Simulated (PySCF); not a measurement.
# How long does PBE0 take for C4H5ClO2?

C4H5ClO2 (SMILES O=CC1OCC1Cl) has 12 atoms, and is taken here as neutral and with spin multiplicity 1. An NMR calculation at the PBE0/pcSseg-1 level (151 basis functions) took 22 s in PySCF, on 1 thread of an Arm Neoverse N1. Every run below took under a minute.

Neighbour distances: C–Cl 1.77 Å, C–O 1.19 to 1.43 Å, C–C 1.52 to 1.54 Å, C–H 1.09 to 1.11 Å. NMR calculation, run with PySCF 2.14.0 (with in-house routines). Settings: pcSseg-1 (151 functions); density fitting. PBE0 took 22 s on 1 thread of an Arm Neoverse N1. Result: mean C shielding 79.7 ppm, mean H shielding 25.77 ppm, HOMO–LUMO gap 6.41 eV.

Neighbour distances: C–Cl 1.77 Å, C–O 1.19 to 1.43 Å, C–C 1.52 to 1.54 Å, C–H 1.09 to 1.11 Å. Single point, computed with PySCF 2.14.0 (with in-house routines). Settings: 6-311G** (164 functions); density fitting; continuum solvent, methanol. r²SCAN took 22 s on 1 thread of an Arm Neoverse N1. Result: energy −765.92598 hartree, HOMO–LUMO gap 4.19 eV, dipole 4.55 D.

Each time is the wall time of a single run on a shared host, where other jobs can slow it. The results hold for the settings shown, and need not be converged.
